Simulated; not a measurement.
The cost of calculations on ZrPH5O2F2

ZrPH5O2F2 has 11 atoms, and is taken here as neutral and with spin multiplicity 1. A geometry optimisation at the B3LYP-D4/def2-SVP level (130 basis functions) took 26 s, on 4 threads of an Arm Neoverse V1.

Neighbour distances at the start include: Zr–P 2.59 Å, Zr–F 1.92 Å, Zr–O 1.92 Å, P–H 1.43 Å. No bond of normal length joins ZrPH4O2F and HF, which come within 2.61 Å. Geometry optimisation, computed with an electronic-structure code. Settings: def2-SVP (130 functions); core potential. B3LYP-D4 took 26 s on 4 threads of an Arm Neoverse V1. Result: energy −741.45366 hartree, dipole 2.87 D.

Neighbour distances at the start include: Zr–P 2.60 Å, Zr–F 1.92 Å, Zr–O 1.91 Å, P–H 1.41 Å. No bond of normal length joins ZrPH4O2F and HF, which come within 2.62 Å. Geometry optimisation, run with an electronic-structure code. Settings: def2-SVP (130 functions); core potential. HF took 44 s on 2 threads of an Arm Neoverse V1. Result: energy −738.62657 hartree, dipole 3.30 D.

The B3LYP-D4 run was launched with:
    dft run input.yaml --threads 4 --pin off --max-ram 5120MiB --backend cpu --events-out ev --progress --plain --runs-dir out

Each time is the wall time of a single run on a shared host, where other jobs can slow it. The program was a development build of December 2026, and later builds may differ in speed. Unless noted, its times include a search for a lower state from other starts. The results hold for the settings shown, and need not be converged.
